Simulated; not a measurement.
# Timings for CHOSbSe: LDA, CCSD(T) and more

CHOSbSe (SMILES O=[C]1[Se][SbH]1) has 5 atoms, and is taken here as neutral and with spin multiplicity 1. A run at the CCSD(T)/def2-TZVPP level (174 basis functions) needed 1.7 min, on 2 threads of an Arm Neoverse V2. Every run below took under five minutes.

Neighbour distances include: Sb–Se 2.62 Å, C–Sb 2.20 Å, C–Se 1.91 Å, C–O 1.18 Å. Single points, run with an electronic-structure code. Settings: core potential. Hardware for each run: 2 threads of an Arm Neoverse V2.

| Method | Basis | Energy (hartree) | Correlation energy (hartree) | HOMO–LUMO gap (eV) | Dipole (D) | Wall time | Notes |
| --- | --- | --- | --- | --- | --- | --- | --- |
| LDA | def2-TZVPP (174 functions) | −2751.12779 | – | 2.47 | – | 1.1 s |  |
| BLYP-D4 | def2-TZVPP (174 functions) | −2755.77179 | – | 2.44 | – | 2.1 s |  |
| B97M-V | def2-TZVPP (174 functions) | −2755.31663 | – | 2.82 | – | 9.0 s |  |
| r²SCAN-D4 | def2-TZVPP (174 functions) | −2755.81017 | – | 2.81 | 2.50 | 4.7 s | also forces |
| HSE06-D4 | def2-TZVPP (174 functions) | −2755.37785 | – | 3.45 | – | 3.4 s |  |
| PBE0-D4 | def2-TZVPP (174 functions) | −2755.38121 | – | 4.19 | – | 3.0 s |  |
| r²SCAN0-D4 | def2-TZVPP (174 functions) | −2755.74337 | – | 4.38 | – | 5.5 s |  |
| B2PLYP | def2-TZVPP (174 functions) | −2755.11405 | – | – | – | 6.0 s | 15 frozen orbitals |
| MP2 | def2-QZVPP (315 functions) | −2754.06476 | −1.57631 | – | – | 18 s | 15 frozen orbitals |
| RPA@PBE | def2-TZVPP (174 functions) | −2753.82495 | −1.45456 | – | – | 5.5 s | 15 frozen orbitals |
| CCSD(T) | def2-TZVPP (174 functions) | −2753.47216 | −1.03772 | – | – | 1.7 min | 15 frozen orbitals |

With matching settings and hardware, B2PLYP/def2-TZVPP took about 5.2 times as long as LDA/def2-TZVPP, RPA@PBE/def2-TZVPP about 4.8 times and CCSD(T)/def2-TZVPP about 88 times. No ratio to LDA/def2-TZVPP is drawn for r²SCAN-D4/def2-TZVPP or MP2/def2-QZVPP, since the runs differ in settings.

The CCSD(T)/def2-TZVPP run was launched with `dft run in.yaml --threads 2 --pin off --events-out ev --progress --plain --max-ram 4352MiB`.

Times are wall-clock times, each measured once on a host shared with other jobs, which makes it rough. The program was a development build of December 2026, and later builds may differ in speed. Unless noted, its times include a search for a lower state from other starts. Results belong to these settings; their convergence is not shown here.
